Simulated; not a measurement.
# What BLYP and CCSD(T) cost for C2H8B2

C2H8B2 (SMILES CBBC) has 12 atoms, and is taken here as neutral and with spin multiplicity 1. A run at the CCSD(T)/def2-TZVPP level (236 basis functions) took 7.0 min, on 2 threads of an Arm Neoverse V1.

Neighbour distances: B–C 1.56 Å, B–B 1.65 Å, C–H 1.09 to 1.10 Å, B–H 1.21 Å. Single points, run with an electronic-structure code. Hardware for each run: 2 threads of an Arm Neoverse V1.

| Method | Basis | Energy (hartree) | Correlation energy (hartree) | HOMO–LUMO gap (eV) | Dipole (D) | Wall time | Notes |
| --- | --- | --- | --- | --- | --- | --- | --- |
| BLYP-D4 | def2-TZVPP (236 functions) | −130.66762 | – | 4.38 | – | 2.7 s |  |
| revPBE-D4 | def2-TZVPP (236 functions) | −130.71687 | – | 4.37 | – | 2.5 s |  |
| B97M-V | def2-TZVPP (236 functions) | −130.76572 | – | 4.92 | – | 11 s |  |
| r²SCAN-D4 | def2-TZVPP (236 functions) | −130.64721 | – | 4.93 | 0.78 | 5.5 s | also forces |
| HSE06-D4 | def2-TZVPP (236 functions) | −130.55365 | – | 5.80 | – | 3.2 s |  |
| PBE0-D4 | def2-TZVPP (236 functions) | −130.56364 | – | 6.59 | – | 3.1 s |  |
| ωB97X-V | def2-TZVPP (236 functions) | −130.70351 | – | 11.19 | – | 9.5 s |  |
| B2PLYP | def2-TZVPP (236 functions) | −130.59920 | – | – | – | 6.5 s | 4 frozen orbitals |
| MP2 | def2-QZVPP (468 functions) | −130.37568 | −0.58887 | – | – | 28 s | 4 frozen orbitals |
| RPA@PBE | def2-TZVPP (236 functions) | −130.74517 | −1.00189 | – | – | 6.0 s | 4 frozen orbitals |
| CCSD(T) | def2-TZVPP (236 functions) | −130.41124 | −0.63077 | – | – | 7.0 min | 4 frozen orbitals |

On like hardware and at like settings, B2PLYP/def2-TZVPP took about 2.4 times as long as BLYP-D4/def2-TZVPP, RPA@PBE/def2-TZVPP about 2.3 times and CCSD(T)/def2-TZVPP about 160 times. No ratio to BLYP-D4/def2-TZVPP is drawn for r²SCAN-D4/def2-TZVPP or MP2/def2-QZVPP, since the runs differ in settings.

The CCSD(T)/def2-TZVPP run was launched with `dft run in.yaml --threads 2 --pin off --events-out ev --progress --plain --max-ram 4352MiB`.

Each time is the wall time of a single run on a host shared with other jobs, which makes it rough. The times of the program are those of a development build of December 2026. Unless noted, its times include a search for a lower state from other starts. Results belong to these settings; their convergence is not shown here.
